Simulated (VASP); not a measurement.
# What PBE and r²SCAN cost for Hf4N

The system is a crystal of composition Hf4N. A run at the r²SCAN level (5 atoms, 10×10×10 k mesh) took 17 min in VASP, with 1 MPI rank on an Intel Xeon (Emerald Rapids).

Cell: 5 atoms, space group I4/mmm, edges of 5.588 Å, angles of 132.6°, 132.6° and 69.3°, 18.57 Å³ per atom. Single points with forces and stress, run with VASP 6.6.1. Settings: a 10×10×10 k mesh; no spin polarisation.

| Method | Basis | Gap (eV) | Pressure (GPa) | Largest force (eV/Å) | Wall time | Hardware |
| --- | --- | --- | --- | --- | --- | --- |
| PBE | PAW (Hf_pv, N), 600 eV | none | −0.9 | 0.069 | 5.4 min | 1 MPI rank, Intel Xeon |
| r²SCAN | PAW (Hf_pv, N), 660 eV | none | −2.7 | 0.228 | 17 min | 1 MPI rank, Intel Xeon (Emerald Rapids) |

No cost ratio is given, since the runs differ in hardware and settings. The time of r²SCAN includes a first step with PBE, which took 3.9 min.

Each step of the r²SCAN run was launched with `mpirun -np 1 vasp_std > vasp.out`.

Each time is the wall time of a single run on a host shared with other jobs, which makes it rough. The results hold for the settings shown, and need not be converged.
